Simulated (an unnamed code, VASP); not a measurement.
# How long does HSE06 take for VTl3Se4?

The system is a crystal of composition VTl3Se4. A run at the HSE06 level (8 atoms, 4×4×4 k mesh) needed 3.3 min in the unnamed code, on 4 threads of an Arm Neoverse V1.

Cell: 8 atoms, space group I-43m, edges of 6.694 Å, angles of 109.5°, 28.86 Å³ per atom. Single points with forces, stress and bands on a path, run with the unnamed code. Settings: no spin polarisation. Hardware for each run: 4 threads of an Arm Neoverse V1.
- PBE (plane waves to 420 eV with PAW; 6×6×6 mesh): 17 s; gap 1.57 eV, pressure 1.9 GPa, largest force 0.151 eV/Å
- r²SCAN (plane waves to 500 eV with PAW; 6×6×6 mesh; also fields on a grid): 17 s; gap 1.77 eV, pressure 0.9 GPa, largest force 0.030 eV/Å
- HSE06 (plane waves to 420 eV with PAW; 4×4×4 mesh): 3.3 min; gap 2.30 eV, pressure 0.7 GPa, largest force 0.327 eV/Å
- PBE0 (plane waves to 420 eV with PAW; 4×4×4 mesh): 3.2 min; gap 2.99 eV, pressure 0.7 GPa, largest force 0.345 eV/Å

No ratio to PBE is drawn for r²SCAN, HSE06 or PBE0, since the runs differ in settings.

Starting cell: 8 atoms, space group I-43m, edges of 6.789 Å, angles of 109.5°, 30.10 Å³ per atom. Relaxation of cell and atoms, run with VASP 6.6.1. Settings: plane waves to 550 eV with PAW (Se, Tl_d, V_sv); a 6×6×6 k mesh; no spin polarisation; r²SCAN. Result: relaxed volume 29.97 Å³/atom, gap 1.82 eV.

r²SCAN includes a first relaxation with PBE.

The HSE06 run was launched with `dft run input.yaml --threads 4 --pin off --max-ram 5529MiB --backend cpu --events-out ev --progress --plain --runs-dir out`.

Each time is the wall time of a single run on a host shared with other jobs, which makes it rough. The times of the unnamed code are those of a development build of December 2026. Gaps are read on the k mesh, which can miss the band edges. The results hold for the settings shown, and need not be converged.
